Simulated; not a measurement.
```xyz
14
Lattice="0.0000 5.1827 5.1827 5.1827 0.0000 5.1827 5.1827 5.1827 0.0000" Properties=species:S:1:pos:R:3 pbc="T T T"
Al    0.0000    0.0000    0.0000
Al    0.0000    2.5914    2.5914
Al    2.5914    2.5914    0.0000
Al    2.5914    0.0000    2.5914
Zn    3.8870    3.8870    3.8870
Zn    6.4784    6.4784    6.4784
Se    2.4359    2.4359    2.4359
Se    7.9296    5.0272    5.0272
Se    5.3382    5.3382    2.4359
Se    5.0272    7.9296    5.0272
Se    2.4359    5.3382    5.3382
Se    7.9296    7.9296    7.9296
Se    5.3382    2.4359    5.3382
Se    5.0272    5.0272    7.9296
```

Method: PBE, no spin polarisation; PAW, plane waves to 420 eV, 6×6×6 Γ-centred mesh, fermi-dirac occupations (width 0.1 eV), atoms fixed.

[The picture that belongs here is missing.]

Panels from left to right: valence density on a log scale, ELF, electrostatic potential, in the plane spanned by b and c at height 0.235 along a; atoms within 0.2 Å of the plane are lettered. The fields are smooth PAW ones with compensation charges, not the true ones near nuclei; the deepest part of the potential is clipped and its zero is the program's own.

On a coarse grid of this plane the smooth valence density runs from 0.031 to 41 e/Å³ and the ELF reaches 0.81.

Origin: a known structure type with other elements, at an estimated volume, so it need not be a known compound. Caveats: atoms or cell far from equilibrium.

Run time: a run of the calculation behind this (14 atoms in its input) took 4.2 min (wall time) on one thread of Intel Xeon Platinum 8175M (Skylake/Cascade Lake). The command was `dft run input.yaml --threads 1 --pin off --max-ram 2560MiB --backend cpu --events-out ev --progress --plain --runs-dir out`. The host was shared, and the program was a development build.
